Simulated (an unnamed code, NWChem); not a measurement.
# How long does CCSD(T) take for B2NH7?

B2NH7 has 10 atoms, and is taken here as neutral and with spin multiplicity 1. A run at the CCSD(T)/def2-TZVPD level (174 basis functions) finished in 14 s in the unnamed code, on 4 threads of an Arm Neoverse V1, building on an earlier run.

Neighbour distances: B–N 1.56 Å, B–B 1.90 Å, N–H 1.02 Å, B–H 1.20 to 1.35 Å. Single points, computed with the unnamed code. Settings: no search from other starts. Each run used 4 threads of an Arm Neoverse V1.

| Method | Basis | Energy (hartree) | Correlation energy (hartree) | HOMO–LUMO gap (eV) | Wall time | Notes |
| --- | --- | --- | --- | --- | --- | --- |
| PBE-D4 | def2-TZVP (135 functions) | −108.57054 | – | 6.98 | 0.70 s | started from an earlier run |
| revPBE-D4 | def2-TZVP (135 functions) | −108.71681 | – | 7.01 | 0.70 s | started from an earlier run |
| B97M-V | def2-TZVP (135 functions) | −108.74068 | – | 7.54 | 2.9 s | started from an earlier run |
| r²SCAN-D4 | def2-TZVP (135 functions) | −108.66354 | – | 8.05 | 1.4 s | started from an earlier run |
| HF | STO-3G (22 functions) | −106.59131 | – | 22.29 | 0.10 s |  |
| B3LYP-D4 | def2-TZVP (135 functions) | −108.75927 | – | 8.72 | 0.85 s | started from an earlier run |
| PBE0-D4 | def2-TZVP (135 functions) | −108.59620 | – | 9.23 | 0.90 s | started from an earlier run |
| ωB97X-V | def2-TZVP (135 functions) | −108.70564 | – | 13.64 | 2.7 s | started from an earlier run |
| B2PLYP | def2-TZVP (135 functions) | −108.62094 | – | – | 1.2 s | 3 frozen orbitals; started from an earlier run |
| MP2 | def2-TZVP (135 functions) | −108.40773 | −0.45526 | – | 0.50 s | 3 frozen orbitals; started from an earlier run |
| RPA@PBE | def2-TZVP (135 functions) | −108.72201 | −0.79797 | – | 1.4 s | 3 frozen orbitals; started from an earlier run |
| CCSD(T) | def2-TZVPD (174 functions) | −108.46999 | −0.51731 | – | 14 s | 3 frozen orbitals; started from an earlier run |

No ratio to PBE-D4/def2-TZVP is drawn for the higher levels, because of different settings or a start from an earlier run.

Another geometry was used too. Neighbour distances: B–N 1.55 Å, B–B 1.94 Å, N–H 1.01 Å, B–H 1.18 to 1.34 Å. Single points with forces, computed with NWChem 7.3.0.

| Method | Basis | Energy (hartree) | Correlation energy (hartree) | HOMO–LUMO gap (eV) | Dipole (D) | Notes |
| --- | --- | --- | --- | --- | --- | --- |
| PBE | pcseg-1 (77 functions) | −108.49870 | – | 7.35 | 2.79 |  |
| HF | def2-SVP (77 functions) | −107.83433 | – | 16.74 | 2.81 |  |
| PBE0 | def2-SVP (77 functions) | −108.47099 | – | – | 2.79 |  |
| MP2 | 3-21G (41 functions) | −107.54561 | −0.23821 | – | – | 3 frozen orbitals |

No ratio to PBE/pcseg-1 is drawn for PBE0/def2-SVP or MP2/3-21G, since the runs differ in hardware or settings.

The CCSD(T)/def2-TZVPD run was launched with `dft run in.yaml --threads 4 --pin off --events-out ev --progress --plain --max-ram 3916MiB`.

Each time is the wall time of a single run on a shared host, where other jobs can slow it. The unnamed code was a development build of December 2026, and later builds may differ in speed. The results hold for the settings shown, and need not be converged.
